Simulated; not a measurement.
# Timings for CHBCu2: HF and r²SCAN

CHBCu2 has 5 atoms, and is taken here as neutral and with spin multiplicity 3, which need not be its ground state. A run at the r²SCAN-D4/def2-SVP level (95 basis functions) finished in 7.8 s, on 2 threads of an Arm Neoverse V1.

Neighbour distances: Cu–Cu 2.41 Å, Cu–C 2.03 Å, B–C 1.38 Å, C–H 1.09 Å. Single points, run with an electronic-structure code. Settings: unrestricted. Each one ran with 2 threads of an Arm Neoverse V1.
- r²SCAN-D4 (def2-SVP, 95 functions; no search from other starts): 7.8 s; energy −3343.82825 hartree
- HF (STO-3G, 47 functions): 50 s; energy −3303.24764 hartree

No ratio is drawn from the two times, since the runs differ in settings. ⟨S²⟩ of the unrestricted determinant reaches 5.23, against 2.00 for a pure spin state.

The r²SCAN-D4/def2-SVP run was launched with `dft run input.yaml --threads 2 --pin off --max-ram 4350MiB --events-out events.jsonl --progress --plain --runs-dir runs`.

Each time is the wall time of a single run on a shared host, where other jobs can slow it. The program was a development build of December 2026, and later builds may differ in speed. Unless noted, its times include a search for a lower state from other starts. The results hold for the settings shown, and need not be converged.
